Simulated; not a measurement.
# The cost of calculations on C3H5ClNa

C3H5ClNa has 10 atoms, and is taken here as neutral and with spin multiplicity 2. A run at the CCSD(T)/def2-SVP level (100 basis functions) took 59 s, on 2 threads of an Intel Xeon at 2.5 GHz (Skylake/Cascade Lake). Every run below took under a minute.

Neighbour distances: Na–Cl 2.43 Å, Na–C 2.91 to 2.93 Å, C–C 1.39 Å, C–H 1.09 Å. Single points, run with an electronic-structure code. Settings: unrestricted. Each run used 2 threads of an Intel Xeon at 2.5 GHz (Skylake/Cascade Lake).

| Method | Basis | Energy (hartree) | Correlation energy (hartree) | Dipole (D) | Wall time | Notes |
| --- | --- | --- | --- | --- | --- | --- |
| PBE0 | def2-TZVPD (237 functions) | −739.48951 | – | 8.52 | 28 s | also forces |
| MP2 | def2-TZVPP (237 functions) | −738.79018 | −0.82568 | – | 28 s | 9 frozen orbitals |
| CCSD(T) | def2-SVP (100 functions) | −738.21004 | −0.58964 | – | 59 s | 9 frozen orbitals |

No ratio to PBE0/def2-TZVPD is drawn for MP2/def2-TZVPP or CCSD(T)/def2-SVP, since the runs differ in settings. ⟨S²⟩ of the unrestricted determinant reaches 0.94, against 0.75 for a pure spin state.

Another geometry was used too. Neighbour distances: Na–Cl 2.28 Å, Na–C 2.58 to 3.00 Å, C–C 1.37 to 1.38 Å, C–H 1.07 to 1.09 Å. Single point, run with an electronic-structure code. Settings: def2-SVP (100 functions); unrestricted; no search from other starts. r²SCAN-D4 took 7.2 s on 2 threads of an Intel Xeon at 2.5 GHz (Skylake/Cascade Lake). Result: energy −739.40647 hartree.

The CCSD(T)/def2-SVP run was launched with `dft run input.yaml --threads 2 --pin off --max-ram 4350MiB --events-out events.jsonl --progress --plain --runs-dir runs`.

Times are wall-clock times, each measured once on a host shared with other jobs, which makes it rough. The times of the program are those of a development build of December 2026. Unless noted, its times include a search for a lower state from other starts. Results belong to these settings; their convergence is not shown here.
